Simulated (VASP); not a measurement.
# BaCNOI at 2 levels of theory: results, times and hardware

The system is a crystal of composition BaCNOI. A run at the r²SCAN level (20 atoms, 3×5×2 k mesh) took 28 min in VASP, with 1 MPI rank on an Intel Xeon Platinum 8488C (Sapphire Rapids).

Cell: 20 atoms, space group Pnma, edges of 8.545, 4.746 and 11.601 Å, angles of 90°, 23.53 Å³ per atom. Single points with forces and stress, run with VASP 6.6.1. Settings: plane waves to 520 eV with PAW (Ba_sv, C, I, N, O); a 3×5×2 k mesh; no spin polarisation.

| Method | Gap (eV) | Pressure (GPa) | Largest force (eV/Å) | Wall time | Hardware | Notes |
| --- | --- | --- | --- | --- | --- | --- |
| PBE | 4.57 | 2.0 | 0.360 | 9.7 min | 1 MPI rank, AMD EPYC 9R45 (Zen 5) |  |
| r²SCAN | 5.13 | 0.6 | 0.559 | 28 min | 1 MPI rank, Intel Xeon Platinum 8488C (Sapphire Rapids) | also field gradients |

No cost ratio is given, since the runs differ in hardware and settings. From PBE to r²SCAN the gap goes from 4.57 to 5.13 eV. The time of r²SCAN includes a first step with PBE, which took 7.1 min.

Each step of the r²SCAN run was launched with `mpirun -np 1 vasp_std > vasp.out`.

Each time is the wall time of a single run on a shared host, where other jobs can slow it. Gaps are read on the k mesh, which can miss the band edges. The results hold for the settings shown, and need not be converged.
